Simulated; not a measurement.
# ZrOF at 11 levels of theory: results, times and hardware

ZrOF has 3 atoms, and is taken here with a charge of +1 and with spin multiplicity 3, which need not be its ground state. A run at the CCSDT(Q)/def2-SVP level (59 basis functions) needed 77 s, on one NVIDIA H100 GPU and 2 threads of an AMD EPYC 7R13 (Zen 3). Every run below took under five minutes.

Neighbour distances: Zr–F 1.91 Å, Zr–O 2.00 Å. Single points, run with an electronic-structure code. Settings: def2-SVP (59 functions); unrestricted; core potential.

| Method | Energy (hartree) | Correlation energy (hartree) | Wall time | Hardware | Notes |
| --- | --- | --- | --- | --- | --- |
| PBE | −221.51738 | – | 14 s | 1 thread, AMD EPYC 7R13 (Zen 3) |  |
| revPBE | −221.66404 | – | 16 s | 1 thread, AMD EPYC 7R13 (Zen 3) |  |
| r²SCAN | −221.62005 | – | 32 s | 1 thread, AMD EPYC 7R13 (Zen 3) |  |
| HF | −220.46132 | – | 5.5 s | 1 thread, AMD EPYC 7R13 (Zen 3) |  |
| B3LYP | −221.68675 | – | 8.0 s | 1 thread, AMD EPYC 7R13 (Zen 3) |  |
| PBE0 | −221.48543 | – | 6.5 s | 1 thread, AMD EPYC 7R13 (Zen 3) |  |
| ωB97M-V | −221.54399 | – | 21 s | 1 thread, AMD EPYC 7R13 (Zen 3) |  |
| B2PLYP | −221.38511 | – | 13 s | 1 thread, AMD EPYC 7R13 (Zen 3) | 6 frozen orbitals |
| RPA@PBE | −221.03560 | −0.63970 | 17 s | 1 thread, AMD EPYC 7R13 (Zen 3) | 6 frozen orbitals |
| CCSD(T) | −220.87097 | −0.40965 | 64 s | 1 thread, AMD EPYC 7R13 (Zen 3) | 6 frozen orbitals |
| CCSDT(Q) | −220.87354 | −0.41221 | 77 s | 1 × NVIDIA H100 + 2 threads, AMD EPYC 7R13 (Zen 3) | 6 frozen orbitals |

No ratio to PBE is drawn for the higher levels, because of different hardware or searches for a lower state. CCSDT(Q) lies 2.57 millihartree below CCSD(T).

The CCSDT(Q) run was launched with `dft run in.yaml --threads 2 --pin off --events-out ev --progress --plain --max-ram 24576MiB --backend cuda --devices 0, --max-vram 18GiB`.

Times are wall-clock times, each measured once on a shared host, where other jobs can slow it. Other jobs may have used the GPU too. The program was a development build of December 2026, and later builds may differ in speed. Unless noted, its times include a search for a lower state from other starts. Results belong to these settings; their convergence is not shown here.
